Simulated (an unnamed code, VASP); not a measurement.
# ScAsO3 at 2 levels of theory: results, times and hardware

The system is a periodic cell of composition ScAsO3. A relaxation of cell and atoms at the r²SCAN+rVV10 level (10 atoms, 6×6×6 k mesh) needed 80 s in the unnamed code, on 4 threads of an Arm Neoverse V1.

Starting cell: 10 atoms, edges of 5.496 Å, angles of 60°, 11.74 Å³ per atom. Relaxation of cell and atoms, computed with the unnamed code. Further output: fields on a grid. Settings: plane waves to 500 eV with PAW; a 6×6×6 k mesh; no spin polarisation. r²SCAN+rVV10 took 80 s on 4 threads of an Arm Neoverse V1. Result: relaxed volume 11.53 Å³/atom, no gap.

The cell is the same as at the start above. Single point with forces and stress, computed with VASP 6.6.1. Settings: plane waves to 600 eV with PAW (As, O, Sc_sv); a 6×6×6 k mesh; no spin polarisation; PBEsol with 1 MPI rank on an Intel Xeon Platinum 8488C (Sapphire Rapids). Result: no gap, pressure 0.5 GPa, largest force 0.012 eV/Å.

The r²SCAN+rVV10 run was launched with `dft run input.yaml --threads 4 --pin off --max-ram 4608MiB --backend cpu --events-out ev --progress --plain --runs-dir out`.

Times are wall-clock times, each measured once on a shared host, where other jobs can slow it. The unnamed code was a development build of December 2026, and later builds may differ in speed. The results hold for the settings shown, and need not be converged.
